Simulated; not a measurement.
# C4H10In at 10 levels of theory: results, times and hardware

C4H10In has 15 atoms, and is taken here as neutral and with spin multiplicity 2. A run at the CCSD(T)/def2-TZVP level (226 basis functions) took 5.4 min, on 8 threads of an Intel Xeon Platinum 8259CL (Cascade Lake). Every run below took under ten minutes.

Neighbour distances: In–C 2.24 Å, C–C 1.52 Å, C–H 1.10 to 1.11 Å. Single points, computed with an electronic-structure code. Settings: unrestricted; core potential. Each one ran with 8 threads of an Intel Xeon Platinum 8259CL (Cascade Lake).

| Method | Basis | Energy (hartree) | Dipole (D) | Wall time | Notes |
| --- | --- | --- | --- | --- | --- |
| LDA | def2-TZVPP | −346.74805 | 0.53 | 2.8 s | also forces |
| PBE-D4 | def2-TZVPP | −348.37584 | 0.43 | 4.0 s | also forces |
| B97M-V | def2-TZVPP | −348.59441 | 0.24 | 13 s | also forces |
| r²SCAN-D4 | def2-TZVPP | −348.56439 | 0.34 | 6.6 s | also forces |
| B3LYP-D4 | def2-TZVPP | −348.69194 | 0.24 | 6.5 s | also forces |
| PBE0-D4 | def2-TZVPP | −348.40206 | 0.27 | 6.8 s | also forces |
| ωB97M-V | def2-TZVPP | −348.43480 | 0.13 | 19 s | also forces |
| PBE-QIDH | def2-TZVPP | −348.16401 | – | 12 s |  |
| MP2 | def2-TZVPP | −347.50470 | – | 6.3 s |  |
| CCSD(T) | def2-TZVP (226 functions) | −347.56023 | – | 5.4 min |  |

No ratio to PBE-D4/def2-TZVPP is drawn for the higher levels, because of different settings or searches for a lower state.

The CCSD(T)/def2-TZVP run was launched with `dft run input.yaml --threads 8 --pin off --max-ram 18432MiB --backend cpu --events-out ev --progress --plain --runs-dir out`.

Each time is the wall time of a single run on a shared host, where other jobs can slow it. The program was a development build of December 2026, and later builds may differ in speed. Unless noted, its times include a search for a lower state from other starts. Results belong to these settings; their convergence is not shown here.
